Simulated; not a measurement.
# What HF and r²SCAN cost for C4H6F4O

C4H6F4O (SMILES CC(OCF)C(F)(F)F) has 15 atoms, and is taken here as neutral and with spin multiplicity 1. A run at the r²SCAN-D4/def2-SVP level (156 basis functions) finished in 2.4 s, on 4 threads of an Arm Neoverse V1. Every run below took under ten seconds.

Neighbour distances: C–F 1.33 to 1.37 Å, C–O 1.37 to 1.42 Å, C–C 1.53 Å, C–H 1.09 to 1.10 Å. Single points, computed with an electronic-structure code. Hardware for each run: 4 threads of an Arm Neoverse V1.
- r²SCAN-D4 (def2-SVP, 156 functions; no search from other starts): 2.4 s; energy −629.86287 hartree
- HF (STO-3G, 51 functions): 0.24 s; energy −619.12484 hartree

No cost ratio is given, since the runs differ in settings.

The r²SCAN-D4/def2-SVP run was launched with `dft run input.yaml --threads 4 --pin off --max-ram 7830MiB --events-out events.jsonl --progress --plain --runs-dir runs`.

Times are wall-clock times, each measured once on a host shared with other jobs, which makes it rough. The times of the program are those of a development build of December 2026. Unless noted, its times include a search for a lower state from other starts. The results hold for the settings shown, and need not be converged.
